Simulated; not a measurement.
The cost of calculations on C3H9GeN

C3H9GeN (SMILES C=CC[NH][GeH3]) has 14 atoms, and is taken here as neutral and with spin multiplicity 1. A run at the CCSD(T)/def2-TZVPP level (298 basis functions) took 5.5 min, on 4 threads of an Intel Xeon Platinum 8259CL (Cascade Lake). Every run below took under ten minutes.

Neighbour distances include: Ge–N 1.84 Å, C–N 1.45 Å, C–C 1.33 to 1.49 Å, Ge–H 1.54 to 1.55 Å. Single points, run with an electronic-structure code. Each one ran with 4 threads of an Intel Xeon Platinum 8259CL (Cascade Lake).

Method        Basis                       Energy (hartree)  Correlation energy (hartree)  HOMO–LUMO gap (eV)  Dipole (D)  Wall time  Notes
LDA           def2-TZVPP (298 functions)  −2246.77341       –                             4.28                –           2.1 s
BLYP-D4       def2-TZVPP (298 functions)  −2251.51090       –                             4.43                –           3.0 s
B97M-V        def2-TZVPP (298 functions)  −2251.13122       –                             5.11                –           10 s
r²SCAN-D4     def2-TZVPP (298 functions)  −2251.40746       –                             4.94                0.60        6.0 s      also forces
CAM-B3LYP-D4  def2-TZVPP (298 functions)  −2251.55776       –                             9.24                –           6.0 s
HSE06-D4      def2-TZVPP (298 functions)  −2251.04381       –                             5.99                –           5.5 s
PBE0-D4       def2-TZVPP (298 functions)  −2251.05443       –                             6.78                –           4.9 s
PBE-QIDH      def2-TZVPP (298 functions)  −2250.69552       –                             –                   –           9.5 s      13 frozen orbitals
MP2           def2-QZVPP (587 functions)  −2250.03182       −1.28411                      –                   –           45 s       13 frozen orbitals
RPA@PBE       def2-TZVPP (298 functions)  −2250.23030       −1.60218                      –                   –           8.0 s      13 frozen orbitals
CCSD(T)       def2-TZVPP (298 functions)  −2249.75749       −1.06028                      –                   –           5.5 min    13 frozen orbitals

At the same numerical settings on the same kind of machine, PBE-QIDH/def2-TZVPP took about 4.6 times as long as LDA/def2-TZVPP, RPA@PBE/def2-TZVPP about 3.9 times and CCSD(T)/def2-TZVPP about 160 times. No ratio to LDA/def2-TZVPP is drawn for r²SCAN-D4/def2-TZVPP or MP2/def2-QZVPP, since the runs differ in settings.

The CCSD(T)/def2-TZVPP run was launched with:
    dft run in.yaml --threads 4 --pin off --events-out ev --progress --plain --max-ram 11315MiB

Times are wall-clock times, each measured once on a host shared with other jobs, which makes it rough. The times of the program are those of a development build of December 2026. Unless noted, its times include a search for a lower state from other starts. The results hold for the settings shown, and need not be converged.
